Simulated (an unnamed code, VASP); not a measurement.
# BaTiO3: results and run times by method

The system is a crystal of composition BaTiO3. A relaxation of cell and atoms at the r²SCAN+rVV10 level (10 atoms, 6×6×6 k mesh) took 34 min in VASP, with 1 MPI rank on an Intel Xeon.

Starting cell: 10 atoms, space group Pm-3m, edges of 5.614 Å, angles of 60°, 12.51 Å³ per atom. Relaxation of cell and atoms, run with VASP 6.6.1. Settings: plane waves to 660 eV with PAW (Ba_sv, O, Ti_sv); a 6×6×6 k mesh; no spin polarisation. r²SCAN+rVV10 took 34 min with 1 MPI rank on an Intel Xeon. Result: relaxed volume 12.78 Å³/atom, gap 2.14 eV.

The time of r²SCAN+rVV10 includes a first relaxation with PBE, which took 5.2 min.

Starting cell: 10 atoms, space group Fm-3m, edges of 5.703 Å, angles of 60°, 13.11 Å³ per atom. Relaxation of cell and atoms, computed with the unnamed code. Settings: plane waves to 420 eV with PAW; a 4×4×4 k mesh; no spin polarisation; PBEsol. Result: relaxed volume 12.51 Å³/atom, gap 1.81 eV.

Each step of the r²SCAN+rVV10 run was launched with `mpirun -np 1 vasp_std > vasp.out`.

Each time is the wall time of a single run on a shared host, where other jobs can slow it. Gaps are read on the k mesh, which can miss the band edges. Results belong to these settings; their convergence is not shown here.
